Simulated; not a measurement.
# CHGeNSb: results and run times by method

CHGeNSb (SMILES [N]1=[C]2[GeH][Sb]12) has 5 atoms, and is taken here as neutral and with spin multiplicity 2. A run at the r²SCAN-D4/def2-SVP level (91 basis functions) needed 1.7 s, on 2 threads of an Intel Xeon 6975P-C (Granite Rapids). Every run below took under ten seconds.

Neighbour distances include: Ge–Sb 2.79 Å, Sb–N 2.30 Å, C–Sb 2.37 Å, Ge–C 1.96 Å. Single points, computed with an electronic-structure code. Settings: unrestricted. Each run used 2 threads of an Intel Xeon 6975P-C (Granite Rapids).

| Method | Basis | Energy (hartree) | Wall time | Notes |
| --- | --- | --- | --- | --- |
| r²SCAN-D4 | def2-SVP (91 functions) | −2410.35872 | 1.7 s | no search from other starts; core potential |
| HF | STO-3G (56 functions) | −8394.77816 | 1.4 s |  |

No cost ratio is given, since the runs differ in settings.

The r²SCAN-D4/def2-SVP run was launched with `dft run input.yaml --threads 2 --pin off --max-ram 4350MiB --events-out events.jsonl --progress --plain --runs-dir runs`.

Times are wall-clock times, each measured once on a host shared with other jobs, which makes it rough. The program was a development build of December 2026, and later builds may differ in speed. Unless noted, its times include a search for a lower state from other starts. The results hold for the settings shown, and need not be converged.
